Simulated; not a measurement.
# What PBE and PBE0 cost for Au3H5

Au3H5 has 8 atoms, and is taken here with a charge of +1 and with spin multiplicity 2. A run at the PBE0-D4/def2-TZVP level (150 basis functions) needed 4.3 s, on 4 threads of an Arm Neoverse V2, building on an earlier run. Every run below took under ten seconds.

Neighbour distances: Au–Au 2.67 to 2.96 Å, Au–H 1.55 to 1.77 Å. Single points, computed with an electronic-structure code. Settings: def2-TZVP (150 functions); unrestricted; no search from other starts; core potential; started from an earlier run. Each one ran with 4 threads of an Arm Neoverse V2.

| Method | Energy (hartree) | Wall time |
| --- | --- | --- |
| PBE-D4 | −409.99941 | 2.9 s |
| r²SCAN-D4 | −410.05489 | 6.0 s |
| PBE0-D4 | −409.84043 | 4.3 s |

No ratio to PBE-D4 is drawn for r²SCAN-D4 or PBE0-D4, because of a start from an earlier run.

The PBE0-D4 run was launched with `dft run in.yaml --threads 4 --pin off --events-out ev --progress --plain --max-ram 3916MiB`.

Times are wall-clock times, each measured once on a shared host, where other jobs can slow it. The times of the program are those of a development build of December 2026. The results hold for the settings shown, and need not be converged.
